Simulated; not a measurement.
What r²SCAN and CCSD(T) cost for CHBNSe

CHBNSe (SMILES B=[N+]=C=[Se]) has 5 atoms, and is taken here with a charge of +1 and with spin multiplicity 1. A run at the CCSD(T)/def2-TZVPP level (155 basis functions) finished in 44 s, on 1 thread of an AMD EPYC (Zen 3).

Neighbour distances: C–Se 1.64 Å, C–N 1.24 Å, B–N 1.27 Å, B–H 1.14 Å. Single points, run with an electronic-structure code. Each one ran with 1 thread of an AMD EPYC (Zen 3).

Method     Basis                    Energy (hartree)  HOMO–LUMO gap (eV)  Wall time  Notes
r²SCAN-D4  def2-SVP (79 functions)  −2519.10260       4.16                3.3 s      no search from other starts
HF         STO-3G (34 functions)    −2489.42730       –                   0.45 s

No ratio is drawn from the two times, since the runs differ in settings.

Another geometry was used too. Neighbour distances: C–Se 1.66 Å, C–N 1.25 Å, B–N 1.29 Å, B–H 1.17 Å. Single point, computed with an electronic-structure code. Settings: def2-TZVPP (155 functions). CCSD(T) (12 frozen orbitals) took 44 s on 1 thread of an AMD EPYC (Zen 3). Result: energy −2517.90579 hartree, correlation energy −0.71952 hartree.

The CCSD(T)/def2-TZVPP run was launched with:
    dft run input.yaml --threads 1 --pin off --max-ram 2610MiB --events-out events.jsonl --progress --plain --runs-dir runs

Each time is the wall time of a single run on a host shared with other jobs, which makes it rough. The program was a development build of December 2026, and later builds may differ in speed. Unless noted, its times include a search for a lower state from other starts. The results hold for the settings shown, and need not be converged.
